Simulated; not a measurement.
# What PBE and r²SCAN cost for Ga3AlN4

The system is a periodic cell of composition Ga3AlN4. A relaxation of cell and atoms at the r²SCAN level (16 atoms, 4×4×4 k mesh) finished in 42 s, on 8 threads of an AMD EPYC 7R43 (Zen 3). Every run below took under a minute.

Starting cell: 16 atoms, space group P1, edges of 5.490, 6.034 and 6.340 Å, angles of 105.2°, 90° and 117.1°, 11.17 Å³ per atom. Relaxations of cell and atoms, run with an electronic-structure code. Settings: a 4×4×4 k mesh; no spin polarisation.

| Method | Basis | Relaxed volume (Å³/atom) | Gap (eV) | Wall time | Hardware |
| --- | --- | --- | --- | --- | --- |
| LDA | PAW (an earlier set), 420 eV | 10.83 | 2.68 | 26 s | 8 threads, Intel Xeon Platinum 8375C (Ice Lake) |
| PBE | PAW (an earlier set), 420 eV | 11.47 | 2.26 | 34 s | 8 threads, Intel Xeon Platinum 8375C (Ice Lake) |
| r²SCAN | PAW (an earlier set), 500 eV | 11.13 | 2.93 | 42 s | 8 threads, AMD EPYC 7R43 (Zen 3) |

No ratio to PBE is drawn for r²SCAN, since the runs differ in hardware and settings.

The r²SCAN run was launched with `dft run input.yaml --threads 8 --pin off --max-ram 22528MiB --backend cpu --events-out ev --progress --plain --runs-dir out`.

Times are wall-clock times, each measured once on a shared host, where other jobs can slow it. The times of the program are those of a development build of December 2026. Gaps are read on the k mesh, which can miss the band edges. Results belong to these settings; their convergence is not shown here.
